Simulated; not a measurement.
# C63Sb: results and run times by method

The system is a supercell of composition C63Sb with a charge of +1 per cell. A run at the HSE06 level (64 atoms, 1×1×1 shifted k mesh) needed 8.4 s, on one NVIDIA GB300 GPU and 8 threads of an Arm Neoverse V2. Every run below took under ten seconds.

Cell: 64 atoms, edges of 7.108 Å, angles of 90°, 5.61 Å³ per atom. Single point with forces, populations and analysis of states, run with an electronic-structure code. Settings: plane waves to 420 eV with PAW; a 1×1×1 shifted k mesh; no spin polarisation; symmetry off. HSE06 took 8.4 s on one NVIDIA GB300 GPU and 8 threads of an Arm Neoverse V2. Result: largest force 0.359 eV/Å.

At one k point in this cell, the results of HSE06 may be off.

Starting cell: 64 atoms, edges of 7.108 Å, angles of 90°, 5.61 Å³ per atom. Its atoms' positions may differ from those above. Relaxation of the atoms, run with an electronic-structure code. Further output: populations. Settings: plane waves to 420 eV with PAW; a 1×1×1 shifted k mesh; no spin polarisation; symmetry off. PBEsol took 5.8 s on one NVIDIA GB300 GPU and 8 threads of an Arm Neoverse V2. Result: gap 4.94 eV.

Times are wall-clock times, each measured once on a shared host, where other jobs can slow it. Other jobs may have used the GPU too. The times of the program are those of a development build of December 2026. Gaps lie between the cell's highest filled and lowest empty level on the k mesh. The 1×1×1 mesh is coarse, and a denser one would cost more. Results belong to these settings; their convergence is not shown here.
